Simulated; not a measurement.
# How long does HSE06 take for Ge17SiH24?

The system is a wire of composition Ge17SiH24. A run at the HSE06 level (42 atoms, 1×1×1 k mesh) needed 6.4 min, on 7 threads of an Arm Neoverse V2. Every run below took under ten minutes.

Cell: 42 atoms, edges of 18.400, 18.400 and 12.040 Å, angles of 90°. Single point with forces, populations and analysis of states, run with an electronic-structure code. Settings: plane waves to 420 eV with PAW; a 1×1×1 k mesh; no spin polarisation. HSE06 took 6.4 min on 7 threads of an Arm Neoverse V2. Result: gap 3.12 eV, largest force 0.260 eV/Å.

Starting cell: 42 atoms, edges of 18.400, 18.400 and 12.040 Å, angles of 90°. Its atoms' positions may differ from those above. Relaxation of the atoms, run with an electronic-structure code. Further output: populations. Settings: plane waves to 420 eV with PAW; a 1×1×2 k mesh; no spin polarisation. PBEsol took 97 s on 7 threads of an Arm Neoverse V2. Result: gap 2.27 eV.

Each time is the wall time of a single run on a host shared with other jobs, which makes it rough. The program was a development build of December 2026, and later builds may differ in speed. Gaps lie between the cell's highest filled and lowest empty level on the k mesh. Results belong to these settings; their convergence is not shown here.
